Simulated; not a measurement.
# The cost of calculations on K8Nb9O24

The system is a supercell of composition K8Nb9O24. A run at the HSE06 level (41 atoms, 1×1×1 shifted k mesh) needed 2.2 min, on 8 threads of an AMD EPYC 9R45 (Zen 5). Every run below took under five minutes.

Starting cell: 41 atoms, edges of 7.973 Å, angles of 90°, 12.36 Å³ per atom. Relaxation of the atoms, computed with an electronic-structure code. Further output: populations. Settings: plane waves to 420 eV with PAW; a 1×1×1 shifted k mesh; spin-polarised; symmetry off. PBEsol took 65 s on 8 threads of an AMD EPYC 9R45 (Zen 5). Result: gap 0.01 eV, net moment 1.00 μB.

Cell: 41 atoms, edges of 7.973 Å, angles of 90°, 12.36 Å³ per atom. Its atoms' positions may differ from those above. Single point with forces, populations and analysis of states, run with an electronic-structure code. Settings: plane waves to 420 eV with PAW; a 1×1×1 shifted k mesh; spin-polarised; symmetry off. HSE06 took 2.2 min on 8 threads of an AMD EPYC 9R45 (Zen 5). Result: gap 0.67 eV, largest force 0.348 eV/Å, net moment 1.00 μB.

At one k point in this cell, the results of HSE06 may be off.

The HSE06 run was launched with `dft run in.yaml --threads 8 --pin off --max-ram 13300MiB --runs-dir r --events-out ev --progress --plain`.

Each time is the wall time of a single run on a shared host, where other jobs can slow it. The program was a development build of December 2026, and later builds may differ in speed. With spin, its times can include a search for a lower state. Gaps lie between the cell's highest filled and lowest empty level on the k mesh. The 1×1×1 mesh is coarse, and a denser one would cost more. Some runs may not have reached the lowest state. The results hold for the settings shown, and need not be converged.
